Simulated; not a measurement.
How long does r²SCAN take for LuPb?

The system is a crystal of composition LuPb. A run at the r²SCAN level (2 atoms, 10×10×10 k mesh) finished in 6.5 s, on 2 threads of an Arm Neoverse V1. Every run below took under five minutes.

Cell: 2 atoms, space group Pm-3m, edges of 3.804 Å, angles of 90°, 27.52 Å³ per atom. Single points with forces and stress, computed with an electronic-structure code. Settings: no spin polarisation. Each run used 2 threads of an Arm Neoverse V1.

Method  Basis        k mesh    Gap (eV)  Pressure (GPa)  Wall time
PBE     PAW, 420 eV  6×6×6     none      0.0             1.5 s
r²SCAN  PAW, 500 eV  10×10×10  none      −0.9            6.5 s

No cost ratio is given, since the runs differ in settings.

Starting cell: 2 atoms, space group Pm-3m, edges of 4.102 Å, angles of 90°, 34.52 Å³ per atom. Relaxation of cell and atoms, run with an electronic-structure code. Further output: DOS, Bader charges, populations and fields on a grid. Settings: plane waves to 500 eV with PAW; an 8×8×8 k mesh; no spin polarisation; started from an earlier run. r²SCAN took 68 s on 2 threads of an Arm Neoverse N1. Result: relaxed volume 27.08 Å³/atom, no gap.

The r²SCAN (single point) run was launched with:
    dft run input.yaml --threads 2 --pin off --max-ram 2662MiB --backend cpu --events-out ev --progress --plain --runs-dir out

Each time is the wall time of a single run on a shared host, where other jobs can slow it. The program was a development build of December 2026, and later builds may differ in speed. Results belong to these settings; their convergence is not shown here.
